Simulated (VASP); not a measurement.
# How long does r²SCAN take for Pt9C8?

The system is an interface cell of composition Pt9C8. A run at the r²SCAN level (17 atoms, 9×9×1 k mesh) took 75 min in VASP, with 1 MPI rank on an Intel Xeon.

Cell: 17 atoms, edges of 4.917, 4.917 and 21.724 Å, angles of 90°, 90° and 120°. Single point with forces, stress and fields on a grid, computed with VASP 6.6.1. Settings: plane waves to 520 eV with PAW (C, Pt); a 9×9×1 k mesh; no spin polarisation. PBEsol took 21 min with 1 MPI rank on an Intel Xeon (Emerald Rapids). Result: no gap, largest force 0.019 eV/Å.

Another structure of this composition: 17 atoms, edges of 4.911, 4.911 and 21.449 Å, angles of 90°, 90° and 120°. Single point with forces and stress, run with VASP 6.6.1. Settings: plane waves to 580 eV with PAW (C, Pt); a 9×9×1 k mesh; no spin polarisation. r²SCAN took 75 min with 1 MPI rank on an Intel Xeon. Result: no gap, largest force 0.023 eV/Å.

The time of r²SCAN includes a first step with PBE, which took 28 min.

Each step of the r²SCAN run was launched with `mpirun -np 1 vasp_std > vasp.out`.

Times are wall-clock times, each measured once on a host shared with other jobs, which makes it rough. The results hold for the settings shown, and need not be converged.
